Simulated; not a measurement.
# Zn32Se31Br: results and run times by method

The system is a supercell of composition Zn32Se31Br. A run at the r²SCAN level (64 atoms, 1×1×1 shifted k mesh) took 9.8 s, on one NVIDIA GB200 GPU and 8 threads of an Arm Neoverse V2. Every run below took under ten seconds.

Cell: 64 atoms, edges of 11.267 Å, angles of 90°, 22.35 Å³ per atom. Single point with forces, populations and analysis of states, run with an electronic-structure code. Settings: plane waves to 500 eV with PAW; a 1×1×1 shifted k mesh; spin-polarised; symmetry off. r²SCAN took 9.8 s on one NVIDIA GB200 GPU and 8 threads of an Arm Neoverse V2. Result: gap 0.05 eV, largest force 0.031 eV/Å, net moment 0.82 μB.

Starting cell: 64 atoms, edges of 11.267 Å, angles of 90°, 22.35 Å³ per atom. Its atoms' positions may differ from those above. Relaxation of the atoms, run with an electronic-structure code. Further output: populations. Settings: plane waves to 420 eV with PAW; a 1×1×1 shifted k mesh; spin-polarised; symmetry off. PBEsol took 8.9 s on one NVIDIA GB200 GPU and 8 threads of an Arm Neoverse V2. Result: no gap.

The r²SCAN run was launched with `dft run in.yaml --threads 8 --pin off --max-ram 118750MiB --runs-dir r --events-out ev --progress --plain --backend cuda --devices 0, --max-vram 170GiB`.

Times are wall-clock times, each measured once on a host shared with other jobs, which makes it rough. Other jobs may have used the GPU too. The times of the program are those of a development build of December 2026. With spin, its times can include a search for a lower state. Gaps lie between the cell's highest filled and lowest empty level on the k mesh. The 1×1×1 mesh is coarse, and a denser one would cost more. Some runs may not have reached the lowest state. The results hold for the settings shown, and need not be converged.
